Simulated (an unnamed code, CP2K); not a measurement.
# TiS: results and run times by method

The system is a crystal of composition TiS. A run at the HSE06 level (2 atoms, 5×5×3 k mesh) finished in 29 s in the unnamed code, on one NVIDIA H100 GPU and 2 threads of an AMD EPYC 7R13 (Zen 3).

Cell: 2 atoms, space group P6/mmm, edges of 3.339, 3.339 and 4.499 Å, angles of 90°, 90° and 120°, 21.71 Å³ per atom. Single points with forces and stress, computed with the unnamed code. Settings: no spin polarisation.

| Method | Basis | k mesh | Gap (eV) | Pressure (GPa) | Wall time | Hardware | Notes |
| --- | --- | --- | --- | --- | --- | --- | --- |
| PBE | all-electron LAPW | 5×5×4 | none | −0.3 | 8.0 s | 1 thread, Intel Xeon at 2.5 GHz (Skylake/Cascade Lake) |  |
| HSE06 | PAW, 420 eV | 5×5×3 | none | −2.4 | 29 s | 1 × NVIDIA H100 + 2 threads, AMD EPYC 7R13 (Zen 3) | also bands on a path |
| r²SCAN0 | PAW, 500 eV | 5×5×3 | none | −2.8 | 23 s | 2 threads, Arm Neoverse V1 |  |
| r²SCANh | PAW, 500 eV | 5×5×3 | none | 0.0 | 20 s | 2 threads, Arm Neoverse V1 |  |

No ratio to PBE is drawn for HSE06, r²SCAN0 or r²SCANh, since the runs differ in hardware and settings.

The cell is the same as above. Single points with forces and stress, computed with CP2K 2026.2. Settings: a 9×9×6 k mesh; no spin polarisation. Hardware for each run: 1 thread of an Arm Neoverse V2.

| Method | Basis | Gap (eV) | Pressure (GPa) |
| --- | --- | --- | --- |
| PBE | Gaussian basis TZVP-MOLOPT-PBE-GTH | none | 0.6 |
| r²SCAN+rVV10 | Gaussian basis TZVP-MOLOPT-SCAN-GTH | none | −0.4 |

The starting cell is the same as above. Relaxation of cell and atoms, computed with the unnamed code. Settings: plane waves to 420 eV with PAW; a 5×5×3 k mesh; no spin polarisation. PBE0 took 39 s on 2 threads of an Arm Neoverse V1. Result: relaxed volume 21.31 Å³/atom, no gap.

The PBE0 run was launched with `dft run input.yaml --threads 2 --pin off --max-ram 5632MiB --backend cpu --events-out ev --progress --plain --runs-dir out`.

Each time is the wall time of a single run on a shared host, where other jobs can slow it. Other jobs may have used the GPU too. The times of the unnamed code are those of a development build of December 2026. The 5×5×3 mesh is coarse, and a denser one would cost more. The results hold for the settings shown, and need not be converged.
